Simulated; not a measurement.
# The cost of calculations on C5H7B

C5H7B (SMILES BC1=CCC=C1) has 13 atoms, and is taken here as neutral and with spin multiplicity 1. A run at the CCSD(T)/def2-SVP level (119 basis functions) took 7.8 s, on 2 threads of an Intel Xeon 6975P-C (Granite Rapids). Every run below took under ten seconds.

Neighbour distances: C–C 1.35 to 1.51 Å, B–C 1.54 Å, C–H 1.09 to 1.11 Å, B–H 1.21 Å. Single points, run with an electronic-structure code. Each one ran with 2 threads of an Intel Xeon 6975P-C (Granite Rapids).

| Method | Basis | Energy (hartree) | Correlation energy (hartree) | Wall time | Notes |
| --- | --- | --- | --- | --- | --- |
| MP2 | def2-TZVPP (284 functions) | −219.02406 | −0.89656 | 7.8 s | 6 frozen orbitals |
| CCSD(T) | def2-SVP (119 functions) | −218.71743 | −0.82658 | 7.8 s | 6 frozen orbitals |

No ratio is drawn from the two times, since the runs differ in settings.

Another geometry was used too. Neighbour distances: C–C 1.34 to 1.49 Å, B–C 1.53 Å, C–H 1.08 to 1.09 Å, B–H 1.17 Å. Single point, run with an electronic-structure code. Settings: def2-SVP (119 functions); no search from other starts. r²SCAN-D4 took 1.5 s on 2 threads of an Intel Xeon 6975P-C (Granite Rapids). Result: energy −219.23532 hartree, HOMO–LUMO gap 3.23 eV.

The CCSD(T)/def2-SVP run was launched with `dft run input.yaml --threads 2 --pin off --max-ram 5220MiB --events-out events.jsonl --progress --plain --runs-dir runs`.

Each time is the wall time of a single run on a host shared with other jobs, which makes it rough. The program was a development build of December 2026, and later builds may differ in speed. Unless noted, its times include a search for a lower state from other starts. The results hold for the settings shown, and need not be converged.
